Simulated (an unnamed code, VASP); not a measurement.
# Ba2H: results and run times by method

The system is a crystal of composition Ba2H. A relaxation of cell and atoms at the r²SCAN level (3 atoms, 12×12×6 k mesh) took 53 s in the unnamed code, on 1 thread of an AMD EPYC 9R45 (Zen 5).

Starting cell: 3 atoms, space group P-3m1, edges of 4.268, 4.268 and 6.970 Å, angles of 90°, 90° and 120°, 36.66 Å³ per atom. Relaxation of cell and atoms, run with the unnamed code. Further output: fields on a grid. Settings: plane waves to 500 eV with PAW; a 12×12×6 k mesh; no spin polarisation. r²SCAN took 53 s on 1 thread of an AMD EPYC 9R45 (Zen 5). Result: relaxed volume 37.83 Å³/atom, no gap.

Starting cell: 3 atoms, space group P-3m1, edges of 4.275, 4.275 and 6.979 Å, angles of 90°, 90° and 120°, 36.82 Å³ per atom. Relaxation of cell and atoms, run with VASP 6.6.1. Settings: plane waves to 600 eV with PAW (Ba_sv, H); a 12×12×6 k mesh; no spin polarisation; PBE. Result: relaxed volume 37.83 Å³/atom, no gap.

The r²SCAN run was launched with `dft run input.yaml --threads 1 --pin off --max-ram 2560MiB --backend cpu --events-out ev --progress --plain --runs-dir out`.

Times are wall-clock times, each measured once on a host shared with other jobs, which makes it rough. The unnamed code was a development build of December 2026, and later builds may differ in speed. Results belong to these settings; their convergence is not shown here.
